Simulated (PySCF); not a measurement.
# Timings for C3H9OSb: PBE, CCSD(T) and more

C3H9OSb has 14 atoms, and is taken here as neutral and with spin multiplicity 1. A run at the CCSD(T)/def2-SVP level (127 basis functions) needed 2.5 min in PySCF, on 2 threads of an Intel Xeon Platinum 8488C (Sapphire Rapids). Every run below took under five minutes.

Neighbour distances: Sb–O 1.97 Å, C–Sb 2.15 Å, C–O 1.40 Å, C–H 1.09 to 1.10 Å. Single points, run with PySCF 2.14.0. Settings: density fitting; core potential. Each run used 2 threads of an Intel Xeon Platinum 8488C (Sapphire Rapids).

| Method | Basis | Energy (hartree) | Correlation energy (hartree) | HOMO–LUMO gap (eV) | Dipole (D) | Wall time | Notes |
| --- | --- | --- | --- | --- | --- | --- | --- |
| PBE-D4 | def2-TZVPP (300 functions) | −435.04609 | – | 4.71 | 1.77 | 32 s |  |
| SVWN5 | def2-TZVPP (300 functions) | −433.25401 | – | 4.65 | 1.86 | 23 s |  |
| r²SCAN-D4 | def2-TZVPP (300 functions) | −435.27636 | – | 5.20 | 1.86 | 56 s |  |
| B3LYP-D4 | def2-TZVPP (300 functions) | −435.40365 | – | 6.15 | 1.83 | 25 s |  |
| PBE0-D4 | def2-TZVPP (300 functions) | −435.07588 | – | 6.55 | 1.91 | 22 s |  |
| ωB97M-V | def2-TZVPP (300 functions) | −435.15373 | – | 10.35 | 1.89 | 2.1 min |  |
| B2PLYP | def2-TZVPP (300 functions) | −434.91755 | – | – | – | 27 s | 8 frozen orbitals |
| MP2 | def2-TZVPP (300 functions) | −434.16974 | −1.13143 | – | – | 7.5 s | 8 frozen orbitals |
| CCSD(T) | def2-SVP (127 functions) | −433.62065 | −0.82755 | – | – | 2.5 min | 8 frozen orbitals |

At the same numerical settings on the same kind of machine, ωB97M-V/def2-TZVPP took about 4.0 times as long as PBE-D4/def2-TZVPP, B2PLYP/def2-TZVPP about 0.87 times and MP2/def2-TZVPP about 0.24 times. A ratio under one can come from fewer iterations or a quieter host. No ratio to PBE-D4/def2-TZVPP is drawn for CCSD(T)/def2-SVP, since the runs differ in settings.

The CCSD(T)/def2-SVP run was launched with `python input.py`.

Each time is the wall time of a single run on a shared host, where other jobs can slow it. Results belong to these settings; their convergence is not shown here.
